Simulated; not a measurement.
# The cost of calculations on CH3FNO

CH3FNO (SMILES NC([O-])F) has 7 atoms, and is taken here with a charge of −1 and with spin multiplicity 1. A run at the r²SCAN-D4/def2-SVPD level (110 basis functions) finished in 1.2 s, on 2 threads of an Arm Neoverse V2.

Neighbour distances include: C–F 1.57 Å, C–O 1.24 Å, C–N 1.49 Å, N–H 1.02 Å. Single points, run with an electronic-structure code. Each one ran with 2 threads of an Arm Neoverse V2.

| Method | Basis | Energy (hartree) | Wall time | Notes |
| --- | --- | --- | --- | --- |
| r²SCAN-D4 | def2-SVPD (110 functions) | −269.44527 | 1.2 s | no search from other starts |
| HF | STO-3G (23 functions) | −264.52212 | 0.06 s |  |

No cost ratio is given, since the runs differ in settings.

The r²SCAN-D4/def2-SVPD run was launched with `dft run input.yaml --threads 2 --pin off --max-ram 4350MiB --events-out events.jsonl --progress --plain --runs-dir runs`.

Times are wall-clock times, each measured once on a shared host, where other jobs can slow it. The program was a development build of December 2026, and later builds may differ in speed. Unless noted, its times include a search for a lower state from other starts. Results belong to these settings; their convergence is not shown here.
